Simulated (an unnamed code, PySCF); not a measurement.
# What MP2 cost for C3H8B2F2

C3H8B2F2 (SMILES CB(C)CB(F)F) has 15 atoms, and is taken here as neutral and with spin multiplicity 1. A run at the MP2/def2-TZVPP level (329 basis functions) took 6.6 s in the unnamed code, on 4 threads of an Arm Neoverse V1.

Neighbour distances: B–F 1.32 to 1.33 Å, B–C 1.55 to 1.58 Å, C–H 1.10 to 1.11 Å. NMR calculations, run with PySCF 2.14.0 (with in-house routines). Settings: density fitting. Hardware for each run: 1 thread of an Arm Neoverse V1.
- KT3 (pcSseg-2, 364 functions): mean C shielding 162.4 ppm, mean H shielding 30.18 ppm, HOMO–LUMO gap 5.70 eV
- PBE0 (pcSseg-1, 159 functions; also field gradients): mean C shielding 163.6 ppm, mean H shielding 30.06 ppm, HOMO–LUMO gap 7.92 eV

Another geometry was used too. Neighbour distances: B–F 1.34 Å, B–C 1.56 to 1.59 Å, C–H 1.11 to 1.12 Å. Single points, computed with the unnamed code. Each run used 4 threads of an Arm Neoverse V1.
- MP2 (def2-TZVPP, 329 functions; 7 frozen orbitals): 6.6 s; energy −368.03588 hartree, correlation energy −1.21551 hartree
- CCSD(T) (def2-SVP, 138 functions; 7 frozen orbitals): 26 s; energy −367.43664 hartree, correlation energy −1.04664 hartree

No ratio is drawn from the two times, since the runs differ in settings.

Another geometry was used too. Neighbour distances: B–F 1.32 Å, B–C 1.56 to 1.60 Å, C–H 1.09 Å. Single point, computed with the unnamed code. Settings: def2-SVP (138 functions); no search from other starts. r²SCAN-D4 took 1.6 s on 4 threads of an Arm Neoverse V1. Result: energy −368.20520 hartree.

The MP2/def2-TZVPP run was launched with `dft run input.yaml --threads 4 --pin off --max-ram 7830MiB --events-out events.jsonl --progress --plain --runs-dir runs`.

Times are wall-clock times, each measured once on a host shared with other jobs, which makes it rough. The times of the unnamed code are those of a development build of December 2026. Unless noted, its times include a search for a lower state from other starts. The results hold for the settings shown, and need not be converged.
